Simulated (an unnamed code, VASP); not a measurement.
# PbSnP2 at 2 levels of theory: results, times and hardware

The system is a crystal of composition PbSnP2. A relaxation of cell and atoms at the r²SCAN+rVV10 level (8 atoms, 4×4×4 k mesh) finished in 52 s in the unnamed code, on 4 threads of an Arm Neoverse V1.

Starting cell: 8 atoms, space group C2/c, edges of 6.604, 6.604 and 6.327 Å, angles of 109°, 109° and 54.2°, 26.04 Å³ per atom. Relaxation of cell and atoms, run with the unnamed code. Settings: plane waves to 500 eV with PAW; a 4×4×4 k mesh; no spin polarisation. r²SCAN+rVV10 took 52 s on 4 threads of an Arm Neoverse V1. Result: relaxed volume 26.15 Å³/atom, no gap.

The cell is the same as at the start above. Single point with forces and stress, computed with VASP 6.6.1. Settings: plane waves to 500 eV with PAW (P, Pb_d, Sn_d); a 4×4×4 k mesh; no spin polarisation; PBEsol. Result: no gap, pressure −0.1 GPa, largest force 0.021 eV/Å.

The r²SCAN+rVV10 run was launched with `dft run input.yaml --threads 4 --pin off --max-ram 4608MiB --backend cpu --events-out ev --progress --plain --runs-dir out`.

Times are wall-clock times, each measured once on a shared host, where other jobs can slow it. The times of the unnamed code are those of a development build of December 2026. The results hold for the settings shown, and need not be converged.
